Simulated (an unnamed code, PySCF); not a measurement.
# C4H6N2: results and run times by method

C4H6N2 (SMILES CC(=N)CC#N) has 12 atoms, and is taken here as neutral and with spin multiplicity 1.

Neighbour distances: C–N 1.14 to 1.25 Å, C–C 1.44 to 1.53 Å, N–H 1.02 Å, C–H 1.09 Å. Single points, run with the unnamed code. Each run used 2 threads of an Intel Xeon 6975P-C (Granite Rapids).
- r²SCAN-D4 (def2-SVP, 114 functions; no search from other starts): 0.98 s; energy −265.14759 hartree
- HF (STO-3G, 36 functions): 0.12 s; energy −260.53525 hartree

No cost ratio is given, since the runs differ in settings.

Neighbour distances: C–N 1.14 to 1.25 Å, C–C 1.44 to 1.53 Å, N–H 1.02 Å, C–H 1.09 Å. TDDFT calculation with polarisability and fields on a grid, run with PySCF 2.14.0 (with in-house routines). Settings: def2-SVPD (168 functions); density fitting; PBE0 (6 singlets and 2 triplets). Result: lowest singlet excitation 5.27 eV, HOMO–LUMO gap 7.20 eV.

The r²SCAN-D4/def2-SVP run was launched with `dft run input.yaml --threads 2 --pin off --max-ram 4350MiB --events-out events.jsonl --progress --plain --runs-dir runs`.

Times are wall-clock times, each measured once on a shared host, where other jobs can slow it. The unnamed code was a development build of December 2026, and later builds may differ in speed. Unless noted, its times include a search for a lower state from other starts. The results hold for the settings shown, and need not be converged.
